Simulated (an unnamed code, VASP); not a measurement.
# The cost of calculations on SnCF2

The system is a slab of composition SnCF2. A run at the HSE06 level (4 atoms, 6×6×1 k mesh) finished in 1.9 min in the unnamed code, on 4 threads of an Arm Neoverse V2.

Cell: 4 atoms, edges of 3.673, 3.673 and 31.157 Å, angles of 90°, 90° and 120°. Single points with forces and stress, run with the unnamed code. Settings: no spin polarisation.

| Method | Basis | k mesh | Gap (eV) | Largest force (eV/Å) | Wall time | Hardware | Notes |
| --- | --- | --- | --- | --- | --- | --- | --- |
| PBE | PAW, 420 eV | 6×6×1 | 1.18 | 0.563 | 1.7 s | 4 threads, Arm Neoverse V1 |  |
| r²SCAN | PAW, 500 eV | 12×12×1 | 1.41 | 0.001 | 12 s | 4 threads, Arm Neoverse V2 | also bands on a path |
| HF | PAW, 420 eV | 6×6×1 | 8.61 | 0.928 | 2.6 min | 4 threads, Arm Neoverse V2 | also bands on a path |
| HSE06 | PAW, 420 eV | 6×6×1 | 2.18 | 0.348 | 1.9 min | 4 threads, Arm Neoverse V2 | also bands on a path |
| PBE0 | PAW, 420 eV | 6×6×1 | 2.87 | 0.331 | 1.9 min | 4 threads, Arm Neoverse V2 | also bands on a path |

With matching settings and hardware, PBE0 took about 0.71 times as long as HF. A ratio under one can come from fewer iterations or a quieter host. From PBE to HSE06 the gap goes from 1.18 to 2.18 eV.

The starting cell is the same as above. Relaxation of the atoms and part of the cell, computed with the unnamed code. Settings: plane waves to 420 eV with PAW; a 6×6×1 k mesh; no spin polarisation. HSE06 took 6.4 min on 4 threads of an Arm Neoverse V2. Result: gap 2.20 eV.

The cell is the same as at the start above. Single points with forces and stress, computed with VASP 6.6.1. Settings: a 6×6×1 k mesh; no spin polarisation.

| Method | Basis | Gap (eV) | Largest force (eV/Å) | Hardware | Notes |
| --- | --- | --- | --- | --- | --- |
| PBE | PAW (C, F, Sn_d), 520 eV | 1.18 | 0.747 | 1 MPI rank, Intel Xeon | symmetry off |
| r²SCAN | PAW (C, F, Sn_d), 580 eV | 1.40 | 0.378 | 1 MPI rank, Intel Xeon |  |
| PBE0 | PAW (C, F, Sn_d), 520 eV | 2.89 | 0.122 | 1 MPI rank, AMD EPYC (Zen 5) | also fields on a grid |

The gap is 1.71 eV wider with PBE0 than with PBE.

Another structure of this composition, at the start: 4 atoms, edges of 3.719, 3.719 and 31.157 Å, angles of 90°, 90° and 120°. Relaxations of the atoms and part of the cell, computed with the unnamed code. Settings: a 12×12×1 k mesh; no spin polarisation. Each run used 4 threads of an Arm Neoverse V2.

| Method | Basis | Gap (eV) | Wall time |
| --- | --- | --- | --- |
| PBEsol | PAW, 420 eV | 1.15 | 26 s |
| r²SCAN | PAW, 500 eV | 1.41 | 49 s |

No ratio is drawn from the two times, since the runs differ in settings.

The HSE06 (single point) run was launched with `dft run input.yaml --threads 4 --pin off --max-ram 5529MiB --backend cpu --events-out ev --progress --plain --runs-dir out`.

Times are wall-clock times, each measured once on a shared host, where other jobs can slow it. The unnamed code was a development build of December 2026, and later builds may differ in speed. Gaps lie between the cell's highest filled and lowest empty level on the k mesh. Results belong to these settings; their convergence is not shown here.
